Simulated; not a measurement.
# How long does CCSD(T) take for Cs2F?

Cs2F has 3 atoms, and is taken here as neutral and with spin multiplicity 4, which need not be its ground state. A run at the CCSD(T)/def2-TZVPP level (103 basis functions) took 18 s, on 4 threads of an AMD EPYC 7571, building on an earlier run. Every run below took under a minute.

No bond of normal length joins Cs, Cs and F, which come within 4.36 Å. Single points, computed with an electronic-structure code. Settings: unrestricted; core potential; started from an earlier run. Each run used 4 threads of an AMD EPYC 7571.

| Method | Basis | Energy (hartree) | Correlation energy (hartree) | Wall time | Notes |
| --- | --- | --- | --- | --- | --- |
| PBE-D4 | def2-TZVP (89 functions) | −139.97338 | – | 8.0 s | no search from other starts |
| revPBE-D4 | def2-TZVP (89 functions) | −140.08995 | – | 7.5 s | no search from other starts |
| r²SCAN-D4 | def2-TZVP (89 functions) | −140.02829 | – | 17 s | no search from other starts |
| HF | def2-TZVP (89 functions) | −139.11917 | – | 1.9 s | no search from other starts |
| HSE06-D4 | def2-TZVP (89 functions) | −139.95859 | – | 9.0 s | no search from other starts |
| PBE0-D4 | def2-TZVP (89 functions) | −139.96475 | – | 25 s |  |
| B2PLYP | def2-TZVP (89 functions) | −139.83864 | – | 10 s | 1 frozen orbital; no search from other starts |
| MP2 | def2-TZVP (89 functions) | −139.52829 | −0.40911 | 1.3 s | 1 frozen orbital; no search from other starts |
| RPA@PBE | def2-TZVP (89 functions) | −139.77155 | −0.66683 | 9.0 s | 1 frozen orbital; no search from other starts |
| CCSD(T) | def2-TZVPP (103 functions) | −139.65058 | −0.53140 | 18 s | 1 frozen orbital; no search from other starts |

No ratio to PBE-D4/def2-TZVP is drawn for the higher levels, because of different settings or a start from an earlier run.

The CCSD(T)/def2-TZVPP run was launched with `dft run in.yaml --threads 4 --pin off --events-out ev --progress --plain --max-ram 3916MiB`.

Each time is the wall time of a single run on a host shared with other jobs, which makes it rough. The times of the program are those of a development build of December 2026. Unless noted, its times include a search for a lower state from other starts. The results hold for the settings shown, and need not be converged.
